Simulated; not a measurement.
# The cost of calculations on C2H2Se

C2H2Se has 5 atoms, and is taken here with a charge of −1 and with spin multiplicity 2. A run at the PBE0/def2-TZVPD level (149 basis functions) needed 2.9 s, on 2 threads of an Arm Neoverse V1. Every run below took under ten seconds.

Neighbour distances: C–Se 1.70 Å, C–C 1.30 Å, C–H 1.08 Å. Single point, computed with an electronic-structure code. Settings: def2-TZVPD (149 functions); unrestricted; no search from other starts. PBE0 took 2.9 s on 2 threads of an Arm Neoverse V1. Result: energy −2478.57381 hartree.

Another geometry was used too. Neighbour distances: C–Se 1.69 Å, C–C 1.30 Å, C–H 1.08 Å. Single point, run with an electronic-structure code. Settings: STO-3G (30 functions); restricted open-shell. wPBEh took 1.9 s on 2 threads of an Arm Neoverse V1. Result: energy −2450.85196 hartree.

The PBE0/def2-TZVPD run was launched with `dft run input.yaml --threads 2 --pin off --max-ram 4350MiB --events-out events.jsonl --progress --plain --runs-dir runs`.

Times are wall-clock times, each measured once on a shared host, where other jobs can slow it. The program was a development build of December 2026, and later builds may differ in speed. Unless noted, its times include a search for a lower state from other starts. The results hold for the settings shown, and need not be converged.
